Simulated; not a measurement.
# The cost of calculations on C3H7GaSi

C3H7GaSi has 12 atoms, and is taken here with a charge of +1 and with spin multiplicity 2. A run at the ωB97X-V/def2-SVP level (127 basis functions) finished in 6.0 s, on 4 threads of an AMD EPYC 9R45 (Zen 5). Every run below took under ten seconds.

Neighbour distances include: Ga–Si 2.57 Å, Si–C 1.99 Å, C–C 1.29 to 1.47 Å, Ga–H 1.49 to 1.51 Å. The geometry need not be a minimum. Single point with forces, computed with an electronic-structure code. Settings: def2-SVP (127 functions); unrestricted. ωB97X-V took 6.0 s on 4 threads of an AMD EPYC 9R45 (Zen 5). Result: energy −2331.70571 hartree.

Another geometry was used too. Neighbour distances include: Ga–Si 2.47 Å, Si–C 2.00 Å, C–C 1.24 to 1.40 Å, Ga–H 1.49 to 1.56 Å. The geometry need not be a minimum. Single point with forces, run with an electronic-structure code. Settings: def2-SVP (127 functions); unrestricted. wPBEh took 2.6 s on 4 threads of an AMD EPYC 9R45 (Zen 5). Result: energy −2331.53163 hartree.

The ωB97X-V run was launched with `dft run in.yaml --threads 4 --pin off --events-out ev --progress --plain --max-ram 10444MiB`.

Each time is the wall time of a single run on a host shared with other jobs, which makes it rough. The times of the program are those of a development build of December 2026. Unless noted, its times include a search for a lower state from other starts. The results hold for the settings shown, and need not be converged.
